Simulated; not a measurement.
# How long does PBE0 take for As3S3?

As3S3 has 6 atoms, and is taken here with a charge of +1 and with spin multiplicity 3, which need not be its ground state. A run at the PBE0-D4/def2-TZVP level (255 basis functions) needed 32 s, on 4 threads of an Arm Neoverse V1. Every run below took under a minute.

Neighbour distances: As–As 2.46 Å, As–S 2.22 to 2.26 Å. Single points, run with an electronic-structure code. Settings: def2-TZVP (255 functions); unrestricted; no search from other starts. Hardware for each run: 4 threads of an Arm Neoverse V1.
- PBE-D4 (started from an earlier run): 13 s; energy −7900.59028 hartree
- B97M-V (started from an earlier run): 43 s; energy −7900.50949 hartree
- PBE0-D4: 32 s; energy −7900.84690 hartree

No ratio to PBE-D4 is drawn for B97M-V or PBE0-D4, because of different settings or a start from an earlier run.

The PBE0-D4 run was launched with `dft run in.yaml --threads 4 --pin off --events-out ev --progress --plain --max-ram 4787MiB`.

Each time is the wall time of a single run on a shared host, where other jobs can slow it. The times of the program are those of a development build of December 2026. Results belong to these settings; their convergence is not shown here.
